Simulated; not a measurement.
# The cost of calculations on C10H14F2MnO4

C10H14F2MnO4 has 31 atoms, and is taken here with a charge of −1 and with spin multiplicity 5, which need not be its ground state. A run at the RPA@PBE/def2-SVP level (325 basis functions) took 5.5 s, on one NVIDIA H100 GPU and 2 threads of an AMD EPYC 7R13 (Zen 3), building on an earlier run. Every run below took under ten seconds.

Neighbour distances include: Mn–F 1.78 to 1.79 Å, Mn–O 2.00 to 2.23 Å, C–O 1.26 to 1.28 Å, C–C 1.41 to 1.53 Å. Single points, computed with an electronic-structure code. Settings: unrestricted; no search from other starts. Each run used one NVIDIA H100 GPU and 2 threads of an AMD EPYC 7R13 (Zen 3).

| Method | Basis | Energy (hartree) | Correlation energy (hartree) | Wall time | Notes |
| --- | --- | --- | --- | --- | --- |
| PBE-D4 | def2-SVP (325 functions) | −2039.31923 | – | 4.6 s | started from an earlier run |
| r²SCAN-D4 | def2-TZVP (625 functions) | −2041.26408 | – | 8.5 s | density fitting; started from an earlier run |
| HF | STO-3G (112 functions) | −2011.41254 | – | 6.0 s |  |
| PBE0-D4 | def2-SVP (325 functions) | −2039.35579 | – | 4.2 s | started from an earlier run |
| PBE-QIDH | def2-TZVP (625 functions) | −2040.18997 | – | 8.0 s | 21 frozen orbitals; density fitting; started from an earlier run |
| MP2 | def2-SVP (325 functions) | −2037.07267 | −2.72685 | 3.8 s | 21 frozen orbitals; started from an earlier run |
| RPA@PBE | def2-SVP (325 functions) | −2038.40050 | −4.33648 | 5.5 s | 21 frozen orbitals; started from an earlier run |

No ratio to PBE-D4/def2-SVP is drawn for the higher levels, because of different settings or a start from an earlier run. The highest filled level lies above zero in at least one run, where the extra charge is then held only by the finite basis. ⟨S²⟩ of the unrestricted determinant reaches 6.50, against 6.00 for a pure spin state.

The RPA@PBE/def2-SVP run was launched with `dft run in.yaml --threads 2 --pin off --events-out ev --progress --plain --max-ram 22528MiB --backend cuda --devices 0, --max-vram 18GiB`.

Times are wall-clock times, each measured once on a shared host, where other jobs can slow it. Other jobs may have used the GPU too. The times of the program are those of a development build of December 2026. Results belong to these settings; their convergence is not shown here.
